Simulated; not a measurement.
# What PBE and PBE0 cost for Li5Al

Li5Al has 6 atoms, and is taken here as neutral and with spin multiplicity 1. A run at the PBE0-D4/def2-TZVP level (107 basis functions) finished in 0.90 s, on 4 threads of an Arm Neoverse V2. Every run below took under ten seconds.

Neighbour distances: Li–Al 2.55 to 2.62 Å. Single points, run with an electronic-structure code. Settings: def2-TZVP (107 functions). Hardware for each run: 4 threads of an Arm Neoverse V2.

| Method | Energy (hartree) | HOMO–LUMO gap (eV) | Wall time | Notes |
| --- | --- | --- | --- | --- |
| PBE-D4 | −279.78360 | 0.71 | 0.75 s | no search from other starts; started from an earlier run |
| r²SCAN-D4 | −279.97248 | 0.93 | 1.8 s | no search from other starts; started from an earlier run |
| PBE0-D4 | −279.82178 | 1.67 | 0.90 s |  |

No ratio to PBE-D4 is drawn for r²SCAN-D4 or PBE0-D4, because of different settings or a start from an earlier run.

The PBE0-D4 run was launched with `dft run in.yaml --threads 4 --pin off --events-out ev --progress --plain --max-ram 3916MiB`.

Times are wall-clock times, each measured once on a shared host, where other jobs can slow it. The program was a development build of December 2026, and later builds may differ in speed. Unless noted, its times include a search for a lower state from other starts. The results hold for the settings shown, and need not be converged.
